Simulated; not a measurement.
# How long does CCSD(T) take for C3H9BGeO?

C3H9BGeO (SMILES OB1C[CH2][GeH2][CH2]1) has 15 atoms, and is taken here as neutral and with spin multiplicity 1. A run at the CCSD(T)/def2-SVP level (147 basis functions) finished in 38 s, on 4 threads of an Arm Neoverse V1.

Neighbour distances include: Ge–C 1.98 to 2.00 Å, B–O 1.37 Å, C–C 1.55 Å, B–C 1.58 to 1.60 Å. Single points, computed with an electronic-structure code. Hardware for each run: 4 threads of an Arm Neoverse V1.

| Method | Basis | Energy (hartree) | Correlation energy (hartree) | Wall time | Notes |
| --- | --- | --- | --- | --- | --- |
| MP2 | def2-TZVPP (329 functions) | −2295.01816 | −1.11459 | 9.0 s | 14 frozen orbitals |
| CCSD(T) | def2-SVP (147 functions) | −2294.39955 | −1.00526 | 38 s | 14 frozen orbitals |

No ratio is drawn from the two times, since the runs differ in settings.

Another geometry was used too. Neighbour distances include: Ge–C 1.98 to 1.99 Å, B–O 1.34 Å, C–C 1.54 Å, B–C 1.59 to 1.60 Å. Single point, run with an electronic-structure code. Settings: def2-SVP (147 functions); no search from other starts. r²SCAN-D4 took 2.1 s on 4 threads of an Arm Neoverse V1. Result: energy −2296.31875 hartree.

The CCSD(T)/def2-SVP run was launched with `dft run input.yaml --threads 4 --pin off --max-ram 7830MiB --events-out events.jsonl --progress --plain --runs-dir runs`.

Times are wall-clock times, each measured once on a shared host, where other jobs can slow it. The program was a development build of December 2026, and later builds may differ in speed. Unless noted, its times include a search for a lower state from other starts. The results hold for the settings shown, and need not be converged.
